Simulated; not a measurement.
# Timings for HfNI: PBE, HSE06 and more

The system is a crystal of composition HfNI. A run at the HSE06 level (6 atoms, 4×4×4 k mesh) finished in 3.4 min, on 4 threads of an Arm Neoverse V1. Every run below took under five minutes.

Cell: 6 atoms, space group R-3m, edges of 10.706 Å, angles of 19.8°, 20.59 Å³ per atom. Single points with forces, stress and bands on a path, run with an electronic-structure code. Settings: no spin polarisation. Hardware for each run: 4 threads of an Arm Neoverse V1.

| Method | Basis | k mesh | Gap (eV) | Pressure (GPa) | Largest force (eV/Å) | Wall time | Notes |
| --- | --- | --- | --- | --- | --- | --- | --- |
| PBE | PAW, 420 eV | 8×8×8 | 1.05 | 2.6 | 0.136 | 14 s | also fields on a grid |
| r²SCAN | PAW, 500 eV | 8×8×8 | 1.33 | 1.2 | 0.007 | 21 s |  |
| HF | PAW, 420 eV | 4×4×4 | 8.27 | 9.0 | 0.388 | 3.8 min |  |
| HSE06 | PAW, 420 eV | 4×4×4 | 2.30 | 0.9 | 0.094 | 3.4 min | also fields on a grid |
| PBE0 | PAW, 420 eV | 4×4×4 | 3.01 | 0.9 | 0.084 | 3.4 min | also fields on a grid |

No ratio to PBE is drawn for r²SCAN, HSE06 or PBE0, since the runs differ in settings.

Starting cell: 6 atoms, space group R-3m, edges of 10.622 Å, angles of 20°, 20.36 Å³ per atom. Relaxations of cell and atoms, computed with an electronic-structure code. Settings: an 8×8×8 k mesh; no spin polarisation. Each one ran with 4 threads of an Arm Neoverse V1.

| Method | Basis | Relaxed volume (Å³/atom) | Gap (eV) | Wall time | Notes |
| --- | --- | --- | --- | --- | --- |
| PBE-D4 | PAW, 420 eV | 20.49 | 1.01 | 47 s |  |
| r²SCAN+rVV10 | PAW, 500 eV | 20.59 | 1.30 | 2.2 min | also fields on a grid |

No ratio is drawn from the two times, since the runs differ in settings.

The HSE06 run was launched with `dft run input.yaml --threads 4 --pin off --max-ram 5529MiB --backend cpu --events-out ev --progress --plain --runs-dir out`.

Each time is the wall time of a single run on a shared host, where other jobs can slow it. The times of the program are those of a development build of December 2026. Gaps are read on the k mesh, which can miss the band edges. The results hold for the settings shown, and need not be converged.
